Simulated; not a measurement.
# AlSiN2HCl: results and run times by method

AlSiN2HCl (SMILES [Cl][Al]1[NH]N=[Si]1) has 6 atoms, and is taken here as neutral and with spin multiplicity 2. A run at the r²SCAN-D4/def2-SVP level (87 basis functions) took 2.0 s, on 2 threads of an Intel Xeon 6975P-C (Granite Rapids).

Neighbour distances include: Al–Cl 2.05 Å, Al–Si 2.46 Å, Si–N 1.66 Å, Al–N 1.86 Å. Single points, run with an electronic-structure code. Settings: unrestricted. Each one ran with 2 threads of an Intel Xeon 6975P-C (Granite Rapids).
- r²SCAN-D4 (def2-SVP, 87 functions; no search from other starts): 2.0 s; energy −1101.68062 hartree
- HF (STO-3G, 38 functions): 0.70 s; energy −1087.27224 hartree

No ratio is drawn from the two times, since the runs differ in settings.

The r²SCAN-D4/def2-SVP run was launched with `dft run input.yaml --threads 2 --pin off --max-ram 4350MiB --events-out events.jsonl --progress --plain --runs-dir runs`.

Times are wall-clock times, each measured once on a host shared with other jobs, which makes it rough. The times of the program are those of a development build of December 2026. Unless noted, its times include a search for a lower state from other starts. The results hold for the settings shown, and need not be converged.
